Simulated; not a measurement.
# HfSi32C31 at 2 levels of theory: results, times and hardware

The system is a supercell of composition HfSi32C31 with a charge of +1 per cell. A run at the HSE06 level (64 atoms, 1×1×1 shifted k mesh) took 28 s, on one NVIDIA GB300 GPU and 8 threads of an Arm Neoverse V2.

Cell: 64 atoms, edges of 8.714 Å, angles of 90°, 10.34 Å³ per atom. Single point with forces, populations and analysis of states, run with an electronic-structure code. Settings: plane waves to 420 eV with PAW; a 1×1×1 shifted k mesh; spin-polarised; symmetry off. HSE06 took 28 s on one NVIDIA GB300 GPU and 8 threads of an Arm Neoverse V2. Result: largest force 0.430 eV/Å.

At one k point in this cell, the results of HSE06 may be off.

Starting cell: 64 atoms, edges of 8.714 Å, angles of 90°, 10.34 Å³ per atom. Its atoms' positions may differ from those above. Relaxation of the atoms, computed with an electronic-structure code. Further output: populations. Settings: plane waves to 420 eV with PAW; a 1×1×1 shifted k mesh; spin-polarised; symmetry off. PBEsol took 26 s on one NVIDIA GB300 GPU and 8 threads of an Arm Neoverse V2. Result: gap 0.26 eV, net moment 1.00 μB.

Each time is the wall time of a single run on a host shared with other jobs, which makes it rough. Other jobs may have used the GPU too. The times of the program are those of a development build of December 2026. With spin, its times can include a search for a lower state. Gaps lie between the cell's highest filled and lowest empty level on the k mesh. The 1×1×1 mesh is coarse, and a denser one would cost more. The results hold for the settings shown, and need not be converged.
